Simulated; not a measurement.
# CH4AlF2N: results and run times by method

CH4AlF2N (SMILES C=[NH+][AlH-]([F])[F]) has 9 atoms, and is taken here as neutral and with spin multiplicity 1. A run at the CCSD(T)/def2-SVP level (94 basis functions) took 30 s, on 1 thread of an AMD EPYC (Zen 3). Every run below took under a minute.

Neighbour distances include: Al–F 1.68 Å, Al–N 2.02 Å, C–N 1.27 Å, Al–H 1.59 Å. Single points, run with an electronic-structure code. Each one ran with 1 thread of an AMD EPYC (Zen 3).
- PBE0 (def2-TZVPD, 233 functions; also forces): 40 s; energy −537.25900 hartree, HOMO–LUMO gap 5.86 eV, dipole 7.07 D
- MP2 (def2-TZVPP, 222 functions; 9 frozen orbitals): 23 s; energy −536.70724 hartree, correlation energy −0.95399 hartree
- CCSD(T) (def2-SVP, 94 functions; 9 frozen orbitals): 30 s; energy −536.08905 hartree, correlation energy −0.78821 hartree

No ratio to PBE0/def2-TZVPD is drawn for MP2/def2-TZVPP or CCSD(T)/def2-SVP, since the runs differ in settings.

Another geometry was used too. Neighbour distances include: Al–F 1.66 Å, Al–N 2.04 Å, C–N 1.25 Å, Al–H 1.51 Å. Single point, computed with an electronic-structure code. Settings: def2-SVP (94 functions); no search from other starts. r²SCAN-D4 took 6.6 s on 1 thread of an AMD EPYC (Zen 3). Result: energy −537.05788 hartree, HOMO–LUMO gap 3.93 eV.

The CCSD(T)/def2-SVP run was launched with `dft run input.yaml --threads 1 --pin off --max-ram 2610MiB --events-out events.jsonl --progress --plain --runs-dir runs`.

Each time is the wall time of a single run on a shared host, where other jobs can slow it. The program was a development build of December 2026, and later builds may differ in speed. Unless noted, its times include a search for a lower state from other starts. The results hold for the settings shown, and need not be converged.
